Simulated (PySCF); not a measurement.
# Timings for C4EuN4S4: TPSS and M06-L

C4EuN4S4 has 13 atoms, and is taken here with a charge of −1 and with spin multiplicity 1. A run at the M06-L level (217 basis functions) took 77 s in PySCF, on 4 threads of an Intel Xeon at 2.5 GHz (Skylake/Cascade Lake), building on an earlier run.

Neighbour distances: Eu–N 2.29 Å, C–S 1.60 Å, C–N 1.19 Å. Single points with forces, computed with PySCF 2.14.0. Settings: Eu lcecp-1-SVP with ECP52, N def2-SVP, C def2-SVP, S def2-SVP (217 functions); density fitting; 6 f electrons in the core, outside the multiplicity; started from an earlier run. Each run used 4 threads of an Intel Xeon at 2.5 GHz (Skylake/Cascade Lake).

| Method | Energy (hartree) | HOMO–LUMO gap (eV) | Wall time |
| --- | --- | --- | --- |
| M06-L | −1999.10881 | 4.27 | 77 s |
| TPSS | −1999.27932 | 3.96 | 76 s |

No ratio is drawn from the two times, because of a start from an earlier run.

The M06-L run was launched with `OMP_NUM_THREADS=4 python run.py`.

Times are wall-clock times, each measured once on a shared host, where other jobs can slow it. Results belong to these settings; their convergence is not shown here.
